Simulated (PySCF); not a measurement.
# What ωB97X-D and PBE0 cost for P4SeO2

P4SeO2 has 7 atoms, and is taken here as neutral and with spin multiplicity 1. An NMR calculation at the PBE0/pcSseg-1 level (171 basis functions) needed 36 s in PySCF, on 1 thread of an Arm Neoverse V1.

Neighbour distances: P–Se 2.24 to 2.30 Å, P–P 2.25 to 2.29 Å, P–O 1.66 to 1.69 Å. NMR calculations, run with PySCF 2.14.0 (with in-house routines). Settings: pcSseg-1 (171 functions); density fitting. Hardware for each run: 1 thread of an Arm Neoverse V1.

| Method | HOMO–LUMO gap (eV) | Wall time | Notes |
| --- | --- | --- | --- |
| PBE0 | 4.99 | 36 s | also field gradients, a triplet excitation and fields on a grid |
| ωB97X-D | 8.42 | 34 s |  |

No cost ratio is given, since the runs differ in settings.

Each time is the wall time of a single run on a shared host, where other jobs can slow it. Results belong to these settings; their convergence is not shown here.
